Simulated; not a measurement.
# Timings for C6H8Si: LDA and r²SCAN

C6H8Si (SMILES [SiH3]c1ccccc1) has 15 atoms, and is taken here as neutral and with spin multiplicity 3, which need not be its ground state. A run at the r²SCAN-D4/def2-SVP level (142 basis functions) finished in 5.4 s, on 4 threads of an Arm Neoverse V1. Every run below took under a minute.

Neighbour distances: Si–C 1.89 Å, C–C 1.38 to 1.39 Å, Si–H 1.46 to 1.47 Å, C–H 1.08 Å. Single point, computed with an electronic-structure code. Settings: def2-SVP (142 functions); unrestricted; no search from other starts. r²SCAN-D4 took 5.4 s on 4 threads of an Arm Neoverse V1. Result: energy −522.35813 hartree.

Another geometry was used too. Neighbour distances: Si–C 1.83 Å, C–C 1.37 to 1.48 Å, Si–H 1.49 to 1.69 Å, C–H 0.91 to 1.15 Å. The geometry need not be a minimum. Single point, run with an electronic-structure code. Settings: def2-TZVP (271 functions); restricted open-shell. LDA took 18 s on 4 threads of an Arm Neoverse V2. Result: energy −519.45965 hartree.

The r²SCAN-D4/def2-SVP run was launched with `dft run input.yaml --threads 4 --pin off --max-ram 7830MiB --events-out events.jsonl --progress --plain --runs-dir runs`.

Each time is the wall time of a single run on a shared host, where other jobs can slow it. The times of the program are those of a development build of December 2026. Unless noted, its times include a search for a lower state from other starts. The results hold for the settings shown, and need not be converged.
